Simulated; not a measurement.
# CHFOS at 3 levels of theory: results, times and hardware

CHFOS (SMILES O=CSF) has 5 atoms, and is taken here as neutral and with spin multiplicity 1. A run at the CCSD(T)/def2-TZVPP level (149 basis functions) needed 50 s, on 1 thread of an Arm Neoverse V1.

Neighbour distances: S–F 1.65 Å, C–S 1.76 Å, C–O 1.19 Å, C–H 1.10 Å. Single points, run with an electronic-structure code. Hardware for each run: 1 thread of an Arm Neoverse V1.
- r²SCAN-D4 (def2-SVP, 65 functions; no search from other starts): 1.5 s; energy −611.49977 hartree
- HF (STO-3G, 25 functions): 0.12 s; energy −602.97311 hartree

No cost ratio is given, since the runs differ in settings.

Another geometry was used too. Neighbour distances: S–F 1.65 Å, C–S 1.79 Å, C–O 1.20 Å, C–H 1.11 Å. Single point, run with an electronic-structure code. Settings: def2-TZVPP (149 functions). CCSD(T) (8 frozen orbitals) took 50 s on 1 thread of an Arm Neoverse V1. Result: energy −611.19697 hartree, correlation energy −0.85797 hartree.

The CCSD(T)/def2-TZVPP run was launched with `dft run input.yaml --threads 1 --pin off --max-ram 2610MiB --events-out events.jsonl --progress --plain --runs-dir runs`.

Each time is the wall time of a single run on a host shared with other jobs, which makes it rough. The times of the program are those of a development build of December 2026. Unless noted, its times include a search for a lower state from other starts. Results belong to these settings; their convergence is not shown here.
